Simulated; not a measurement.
# How long does PBE0 take for Na2Cl2?

Na2Cl2 has 4 atoms, and is taken here with a charge of −1 and with spin multiplicity 2. A run at the PBE0-D4/def2-TZVPD level (162 basis functions) took 6.0 s, on 4 threads of an Arm Neoverse V1, building on an earlier run.

Neighbour distances: Na–Cl 2.53 Å, Na–Na 3.19 Å. Single points, run with an electronic-structure code. Settings: def2-TZVPD (162 functions); unrestricted; no search from other starts; started from an earlier run. Each run used 4 threads of an Arm Neoverse V1.
- PBE-D4: 3.4 s; energy −1244.63186 hartree
- r²SCAN-D4: 9.0 s; energy −1245.12079 hartree
- PBE0-D4: 6.0 s; energy −1244.73388 hartree

No ratio to PBE-D4 is drawn for r²SCAN-D4 or PBE0-D4, because of a start from an earlier run. The highest filled level lies above zero in at least one run, where the extra charge is then held only by the finite basis.

The PBE0-D4 run was launched with `dft run in.yaml --threads 4 --pin off --events-out ev --progress --plain --max-ram 3916MiB`.

Each time is the wall time of a single run on a host shared with other jobs, which makes it rough. The times of the program are those of a development build of December 2026. The results hold for the settings shown, and need not be converged.
